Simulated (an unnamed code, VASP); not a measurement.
# GaAlN2: results and run times by method

The system is a crystal of composition GaAlN2. A run at the G₀W₀@PBE level (4 atoms, 6×6×6 k mesh) needed 12 min in the unnamed code, on 2 threads of an Arm Neoverse V1.

Cell: 4 atoms, space group R-3m, edges of 5.060 Å, angles of 33.5°, 8.81 Å³ per atom. Single points, run with the unnamed code. Settings: no spin polarisation.

| Method | Basis | k mesh | Gap (eV) | Pressure (GPa) | Largest force (eV/Å) | Wall time | Hardware | Notes |
| --- | --- | --- | --- | --- | --- | --- | --- | --- |
| PBE | PAW, 420 eV | 10×10×10 | 2.42 | 7.4 | 0.130 | 2.7 s | 2 threads, Arm Neoverse V1 | also forces, stress and bands on a path |
| r²SCAN | PAW, 500 eV | 8×8×8 | 3.08 | 0.0 | 0.002 | 3.4 s | 2 threads, Arm Neoverse V1 | also forces and stress |
| HSE06 | PAW, 420 eV | 6×6×6 | 3.83 | −1.5 | 0.037 | 51 s | 4 threads, Arm Neoverse V1 | also forces, stress and bands on a path |
| PBE0 | PAW, 420 eV | 8×8×8 | 4.51 | −1.6 | 0.046 | 98 s | 2 threads, AMD EPYC 9R45 (Zen 5) | also forces, stress and bands on a path |
| G₀W₀@HSE06 | PAW, 420 eV | 6×6×6 | 4.28 | – | – | 6.3 min | 2 threads, Arm Neoverse V1 | 132 empty bands; screening to 140 eV; contour deformation |
| G₀W₀@LDA | PAW, 420 eV | 6×6×6 | 3.68 | – | – | 3.8 min | 2 threads, Arm Neoverse V1 | 132 empty bands; screening to 140 eV; contour deformation |
| G₀W₀@PBE | PAW, 420 eV | 6×6×6 | 3.66 | – | – | 12 min | 2 threads, Arm Neoverse V1 | 243 empty bands; screening to 210 eV; contour deformation |

No ratio to PBE is drawn for the higher levels, since the runs differ in hardware or settings. The 4.28 eV of G₀W₀@HSE06 is a quasiparticle gap; its starting point has 3.83 eV.

The cell is the same as above. Single points, run with VASP 6.6.1. Settings: no spin polarisation.

| Method | Basis | k mesh | Gap (eV) | Pressure (GPa) | Largest force (eV/Å) | Notes |
| --- | --- | --- | --- | --- | --- | --- |
| PBE | PAW (Al, Ga_d, N), 600 eV | 6×6×6 | 2.43 | 7.5 | 0.183 | also forces and stress |
| r²SCAN | PAW (Al, Ga_d, N), 660 eV | 6×6×6 | 3.08 | 0.4 | 0.084 | also forces, stress and fields on a grid |
| HSE06 | PAW (Al, Ga_d, N), 520 eV | 4×4×4 | 3.80 | −1.0 | 0.045 | also forces and stress |
| G₀W₀@PBE | PAW (Al_GW, Ga_d_GW, N_GW), 500 eV | 6×6×6 | 3.69 | – | – | 145 bands; screening to 140 eV; PRECFOCK = Fast |

The 3.69 eV of G₀W₀@PBE is a quasiparticle gap; its starting point has 2.44 eV.

Starting cell: 4 atoms, space group R-3m, edges of 5.065 Å, angles of 33.6°, 8.84 Å³ per atom. Relaxation of cell and atoms, computed with VASP 6.6.1. Settings: plane waves to 660 eV with PAW (Al, Ga_d, N); a 10×10×10 k mesh; no spin polarisation; r²SCAN+rVV10. Result: relaxed volume 8.78 Å³/atom, gap 3.06 eV.

The G₀W₀@PBE (unnamed code) run was launched with `dft run input.yaml --threads 2 --pin off --max-ram 3686MiB --backend cpu --events-out ev --progress --plain --runs-dir out`.

Times are wall-clock times, each measured once on a host shared with other jobs, which makes it rough. The unnamed code was a development build of December 2026, and later builds may differ in speed. Gaps are read on the k mesh, which can miss the band edges. The results hold for the settings shown, and need not be converged.
